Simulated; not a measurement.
Timings for CH6B2Si: r²SCAN, PBE0 and more

CH6B2Si (SMILES BC=B[SiH3]) has 10 atoms, and is taken here as neutral and with spin multiplicity 1. A geometry optimisation at the PBE0-D4/def2-TZVP level (166 basis functions) needed 19 s, on 2 threads of an AMD EPYC 9R45 (Zen 5).

Neighbour distances include: B–Si 1.93 Å, B–C 1.39 to 1.53 Å, Si–H 1.47 Å, C–H 1.08 Å. Single points, run with an electronic-structure code. Each one ran with 1 thread of an AMD EPYC (Zen 3).

Method     Basis                    Energy (hartree)  Wall time  Notes
r²SCAN-D4  def2-SVP (90 functions)  −380.57931        6.0 s      no search from other starts
HF         STO-3G (30 functions)    −375.16697        1.1 s

No cost ratio is given, since the runs differ in settings.

Neighbour distances at the start include: B–Si 1.93 Å, B–C 1.39 to 1.53 Å, Si–H 1.47 Å, C–H 1.08 Å. Geometry optimisation, computed with an electronic-structure code. Settings: def2-TZVP (166 functions). PBE0-D4 took 19 s on 2 threads of an AMD EPYC 9R45 (Zen 5). Result: energy −380.65868 hartree, dipole 0.45 D.

The PBE0-D4/def2-TZVP run was launched with:
    dft run in.yaml --threads 2 --pin off --events-out ev --progress --plain --max-ram 4352MiB

Times are wall-clock times, each measured once on a host shared with other jobs, which makes it rough. The times of the program are those of a development build of December 2026. Unless noted, its times include a search for a lower state from other starts. The results hold for the settings shown, and need not be converged.
